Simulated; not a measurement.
# CH7InOSi at 9 levels of theory: results, times and hardware

CH7InOSi (SMILES [OH][InH][CH2][SiH3]) has 11 atoms, and is taken here as neutral and with spin multiplicity 3, which need not be its ground state. A run at the CCSD(T)/def2-SVP level (107 basis functions) took 10 min, on 1 thread of an Arm Neoverse V2.

Neighbour distances include: In–O 1.99 Å, In–C 2.15 Å, Si–C 1.86 Å, In–H 1.71 Å. Single points, run with an electronic-structure code. Settings: def2-SVP (107 functions); unrestricted; core potential. Hardware for each run: 1 thread of an Arm Neoverse V2.

| Method | Energy (hartree) | Correlation energy (hartree) | Wall time | Notes |
| --- | --- | --- | --- | --- |
| BLYP | −596.69985 | – | 57 s |  |
| PBE | −596.50549 | – | 49 s |  |
| r²SCAN | −596.78011 | – | 86 s |  |
| HF | −594.58822 | – | 49 s |  |
| B3LYP | −596.88358 | – | 49 s |  |
| BHLYP | −596.63234 | – | 49 s |  |
| PBE0 | −596.53426 | – | 49 s |  |
| MP2 | −595.07204 | −0.48382 | 38 s | 11 frozen orbitals |
| CCSD(T) | −595.14968 | −0.56146 | 10 min | 11 frozen orbitals |

No ratio to PBE is drawn for the higher levels, because of different settings or searches for a lower state. MP2 gives 86 % of the correlation energy of CCSD(T).

The CCSD(T) run was launched with `dft run molecule.yaml --threads 1 --pin off --max-ram 2610MiB --events-out events.jsonl --progress --plain --runs-dir runs`.

Times are wall-clock times, each measured once on a host shared with other jobs, which makes it rough. The program was a development build of December 2026, and later builds may differ in speed. Unless noted, its times include a search for a lower state from other starts. Results belong to these settings; their convergence is not shown here.
